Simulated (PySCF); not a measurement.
# How long does PBE0 take for C5H9BO3?

C5H9BO3 (SMILES COC[BH-]1OC=CC=[O+]1) has 18 atoms, and is taken here as neutral and with spin multiplicity 1. An NMR calculation at the PBE0/pcSseg-1 level (198 basis functions) took 33 s in PySCF, on 1 thread of an Arm Neoverse V2.

Neighbour distances include: C–O 1.26 to 1.43 Å, B–O 1.54 Å, C–C 1.39 Å, B–C 1.64 Å. NMR calculations, run with PySCF 2.14.0 (with in-house routines). Settings: density fitting. Hardware for each run: 1 thread of an Arm Neoverse V2.

| Method | Basis | Mean C shielding (ppm) | Mean H shielding (ppm) | HOMO–LUMO gap (eV) | Wall time | Notes |
| --- | --- | --- | --- | --- | --- | --- |
| OLYP | 6-31G (99 functions) | 84.2 | 28.17 | 2.26 | 18 s |  |
| PBE0 | pcSseg-1 (198 functions) | 61.5 | 27.13 | 4.61 | 33 s | also field gradients, a triplet excitation and fields on a grid |
| ωB97X | pcSseg-1 (198 functions) | 63.5 | 27.23 | 9.08 | 33 s | also field gradients |

No ratio to OLYP/6-31G is drawn for PBE0/pcSseg-1 or ωB97X/pcSseg-1, since the runs differ in settings.

Each time is the wall time of a single run on a host shared with other jobs, which makes it rough. The results hold for the settings shown, and need not be converged.
